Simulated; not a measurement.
What PBE and HSE06 cost for W18SbS35

The system is a supercell of composition W18SbS35. A run at the HSE06 level (54 atoms, 1×1×1 shifted k mesh) needed 86 s, on one NVIDIA H100 GPU and 2 threads of an AMD EPYC 7R13 (Zen 3), building on an earlier run. Every run below took under five minutes.

Cell: 54 atoms, edges of 9.381, 9.381 and 12.165 Å, angles of 90°, 90° and 120°, 17.17 Å³ per atom. Single points with forces, computed with an electronic-structure code. Settings: a 1×1×1 shifted k mesh; spin-polarised; total moment held. Each one ran with one NVIDIA H100 GPU and 2 threads of an AMD EPYC 7R13 (Zen 3).

Method  Basis                         Gap (eV)  Largest force (eV/Å)  Net moment (μB)  Wall time  Notes
LDA     PAW (an earlier set), 420 eV  0.10      0.465                 1.00             11 s
PBE     PAW (an earlier set), 550 eV  0.17      0.014                 1.00             6.1 s
r²SCAN  PAW (an earlier set), 500 eV  0.33      0.358                 1.00             18 s
HSE06   PAW (an earlier set), 420 eV  –         0.540                 –                86 s       started from an earlier run; also populations, field gradients and analysis of states

No ratio to PBE is drawn for r²SCAN or HSE06, since the runs differ in settings. At one k point in this cell, the results of HSE06 may be off.

Each time is the wall time of a single run on a shared host, where other jobs can slow it. Other jobs may have used the GPU too. The times of the program are those of a development build of December 2026. With spin, its times can include a search for a lower state. Gaps lie between the cell's highest filled and lowest empty level on the k mesh. The 1×1×1 mesh is coarse, and a denser one would cost more. Results belong to these settings; their convergence is not shown here.
